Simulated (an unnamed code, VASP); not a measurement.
# YTlO2 at 2 levels of theory: results, times and hardware

The system is a crystal of composition YTlO2. A relaxation of cell and atoms at the r²SCAN+rVV10 level (8 atoms, 6×6×6 k mesh) finished in 57 s in the unnamed code, on 4 threads of an Arm Neoverse V1.

Starting cell: 8 atoms, space group I4_1/amd, edges of 6.494 Å, angles of 135.7°, 135.7° and 64.4°, 16.45 Å³ per atom. Relaxation of cell and atoms, run with the unnamed code. Further output: fields on a grid. Settings: plane waves to 500 eV with PAW; a 6×6×6 k mesh; no spin polarisation. r²SCAN+rVV10 took 57 s on 4 threads of an Arm Neoverse V1. Result: relaxed volume 16.61 Å³/atom, gap 1.21 eV.

Another cell: 8 atoms, space group C2/m, edges of 7.998, 6.464 and 7.998 Å, angles of 128.2°, 151.5° and 62°, 18.99 Å³ per atom. Single point with forces and stress, computed with VASP 6.6.1. Settings: plane waves to 600 eV with PAW (O, Tl_d, Y_sv); a 6×6×6 k mesh; no spin polarisation; PBEsol. Result: gap 1.99 eV, pressure −0.1 GPa, largest force 0.017 eV/Å.

The r²SCAN+rVV10 run was launched with `dft run input.yaml --threads 4 --pin off --max-ram 4608MiB --backend cpu --events-out ev --progress --plain --runs-dir out`.

Times are wall-clock times, each measured once on a host shared with other jobs, which makes it rough. The times of the unnamed code are those of a development build of December 2026. Gaps are read on the k mesh, which can miss the band edges. Results belong to these settings; their convergence is not shown here.
